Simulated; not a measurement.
The cost of calculations on BSiNH6Se

BSiNH6Se (SMILES [NH3+][BH2-][SiH]=[Se]) has 10 atoms, and is taken here as neutral and with spin multiplicity 1. A run at the r²SCAN-D4/def2-SVP level (108 basis functions) took 1.5 s, on 2 threads of an Intel Xeon at 2.7 GHz. Every run below took under ten seconds.

Neighbour distances include: Si–Se 2.16 Å, B–Si 1.98 Å, B–N 1.63 Å, Si–H 1.46 Å. Single points, run with an electronic-structure code. Hardware for each run: 2 threads of an Intel Xeon at 2.7 GHz.

Method     Basis                     Energy (hartree)  Wall time  Notes
r²SCAN-D4  def2-SVP (108 functions)  −2773.76872       1.5 s      no search from other starts
HF         STO-3G (43 functions)     −2740.77196       0.28 s

No cost ratio is given, since the runs differ in settings.

The r²SCAN-D4/def2-SVP run was launched with:
    dft run input.yaml --threads 2 --pin off --max-ram 4350MiB --events-out events.jsonl --progress --plain --runs-dir runs

Each time is the wall time of a single run on a shared host, where other jobs can slow it. The program was a development build of December 2026, and later builds may differ in speed. Unless noted, its times include a search for a lower state from other starts. Results belong to these settings; their convergence is not shown here.
